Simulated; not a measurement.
# Timings for C3H6AlF: PBE, CCSD(T) and more

C3H6AlF (SMILES FC1C[CH]1[AlH2]) has 11 atoms, and is taken here as neutral and with spin multiplicity 1. A run at the CCSD(T)/def2-TZVPP level (250 basis functions) finished in 91 s, on 4 threads of an Arm Neoverse V2. Every run below took under five minutes.

Neighbour distances include: Al–C 1.93 Å, C–F 1.37 Å, C–C 1.47 to 1.54 Å, Al–H 1.59 Å. Single points, run with an electronic-structure code. Each one ran with 4 threads of an Arm Neoverse V2.

| Method | Basis | Energy (hartree) | Correlation energy (hartree) | HOMO–LUMO gap (eV) | Dipole (D) | Wall time | Notes |
| --- | --- | --- | --- | --- | --- | --- | --- |
| PBE-D4 | def2-TZVPP (250 functions) | −459.84991 | – | 4.13 | 1.00 | 1.9 s | also forces |
| r²SCAN-D4 | def2-TZVPP (250 functions) | −460.09800 | – | 4.71 | 1.06 | 3.7 s | also forces |
| B3LYP-D4 | def2-TZVPP (250 functions) | −460.27908 | – | 5.78 | 1.15 | 3.3 s | also forces |
| PBE0-D4 | def2-TZVPP (250 functions) | −459.89028 | – | 6.21 | – | 2.1 s |  |
| ωB97X-V | def2-TZVPP (250 functions) | −460.13519 | – | 10.44 | – | 6.0 s |  |
| B2PLYP | def2-TZVPP (250 functions) | −459.95574 | – | – | – | 3.8 s | 9 frozen orbitals |
| MP2 | def2-QZVPP (478 functions) | −459.39592 | −0.88865 | – | – | 15 s | 9 frozen orbitals |
| CCSD(T) | def2-TZVPP (250 functions) | −459.38845 | −0.89796 | – | – | 91 s | 9 frozen orbitals |

At the same numerical settings on the same kind of machine, r²SCAN-D4/def2-TZVPP took about 1.9 times as long as PBE-D4/def2-TZVPP, and B3LYP-D4/def2-TZVPP about 1.7 times. No ratio to PBE-D4/def2-TZVPP is drawn for the other higher levels, since the runs differ in settings.

The CCSD(T)/def2-TZVPP run was launched with `dft run in.yaml --threads 4 --pin off --events-out ev --progress --plain --max-ram 10444MiB`.

Each time is the wall time of a single run on a shared host, where other jobs can slow it. The times of the program are those of a development build of December 2026. Unless noted, its times include a search for a lower state from other starts. Results belong to these settings; their convergence is not shown here.
